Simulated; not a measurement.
# How long does B97 take for C2H7AlCl2O?

C2H7AlCl2O has 13 atoms, and is taken here with a charge of +1 and with spin multiplicity 2. A run at the B97/def2-SVP level (131 basis functions) took 7.0 s, on 4 threads of an AMD EPYC 9R45 (Zen 5). Every run below took under ten seconds.

Neighbour distances include: Al–Cl 2.13 to 2.14 Å, Al–O 1.95 Å, Al–C 1.94 Å, C–O 1.44 Å. Single point with forces, run with an electronic-structure code. Settings: 6-31G (80 functions); unrestricted. ωB97 took 4.1 s on 4 threads of an AMD EPYC 9R45 (Zen 5). Result: energy −1318.06825 hartree.

Another geometry was used too. Neighbour distances include: Al–Cl 2.06 to 2.08 Å, Al–O 2.08 Å, Al–C 1.84 Å, C–O 1.56 Å. The geometry need not be a minimum. Single point with forces, run with an electronic-structure code. Settings: def2-SVP (131 functions); unrestricted. B97 took 7.0 s on 4 threads of an AMD EPYC 9R45 (Zen 5). Result: energy −1317.48499 hartree.

The B97/def2-SVP run was launched with `dft run in.yaml --threads 4 --pin off --events-out ev --progress --plain --max-ram 11315MiB`.

Each time is the wall time of a single run on a shared host, where other jobs can slow it. The program was a development build of December 2026, and later builds may differ in speed. Unless noted, its times include a search for a lower state from other starts. Results belong to these settings; their convergence is not shown here.
